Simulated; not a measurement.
# How long does r²SCAN take for Sb2O3?

The system is a crystal of composition Sb2O3. A relaxation of cell and atoms at the r²SCAN level (20 atoms, 4×6×4 k mesh) needed 3.3 min, on 8 threads of an Intel Xeon 6975P-C (Granite Rapids). Every run below took under five minutes.

Starting cell: 20 atoms, space group P2_1/c, edges of 8.124, 4.813 and 10.500 Å, angles of 90°, 120.5° and 90°, 17.70 Å³ per atom. Relaxations of cell and atoms, computed with an electronic-structure code. Further output: fields on a grid. Settings: a 4×6×4 k mesh; no spin polarisation.

| Method | Basis | Relaxed volume (Å³/atom) | Gap (eV) | Wall time | Hardware |
| --- | --- | --- | --- | --- | --- |
| PBE-D3(BJ) | PAW (an earlier set), 420 eV | 17.41 | 2.28 | 4.5 min | 8 threads, AMD EPYC 7R43 (Zen 3) |
| PBEsol | PAW (an earlier set), 420 eV | 17.40 | 2.27 | 3.9 min | 8 threads, AMD EPYC 7R43 (Zen 3) |
| r²SCAN | PAW (an earlier set), 500 eV | 18.33 | 2.83 | 3.3 min | 8 threads, Intel Xeon 6975P-C (Granite Rapids) |

No ratio to PBE-D3(BJ) is drawn for r²SCAN, since the runs differ in hardware and settings.

The r²SCAN run was launched with `dft run input.yaml --threads 8 --pin off --max-ram 22528MiB --backend cpu --events-out ev --progress --plain --runs-dir out`.

Each time is the wall time of a single run on a shared host, where other jobs can slow it. The times of the program are those of a development build of December 2026. Gaps are read on the k mesh, which can miss the band edges. Results belong to these settings; their convergence is not shown here.
